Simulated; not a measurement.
# Sc3Ga at 2 levels of theory: results, times and hardware

The system is a crystal of composition Sc3Ga. A run at the r²SCAN level (4 atoms, 12×12×12 k mesh) took 61 s, on 1 thread of an Arm Neoverse V1.

Starting cell: 4 atoms, space group I4/mmm, edges of 5.031 Å, angles of 133.1°, 133.1° and 68.4°, 16.64 Å³ per atom. Relaxation of cell and atoms, computed with an electronic-structure code. Settings: plane waves to 420 eV with PAW; a 7×7×7 k mesh; no spin polarisation. PBE took 31 s on 1 thread of an Arm Neoverse V1. Result: relaxed volume 21.19 Å³/atom, no gap.

Another cell: 4 atoms, space group I4/mmm, edges of 5.565 Å, angles of 135°, 135° and 65.6°, 21.26 Å³ per atom. Single point with forces and stress, run with an electronic-structure code. Settings: plane waves to 500 eV with PAW; a 12×12×12 k mesh; no spin polarisation. r²SCAN took 61 s on 1 thread of an Arm Neoverse V1. Result: no gap, pressure −0.4 GPa.

The r²SCAN run was launched with `dft run input.yaml --threads 1 --pin off --max-ram 2560MiB --backend cpu --events-out ev --progress --plain --runs-dir out`.

Each time is the wall time of a single run on a host shared with other jobs, which makes it rough. The times of the program are those of a development build of December 2026. Results belong to these settings; their convergence is not shown here.
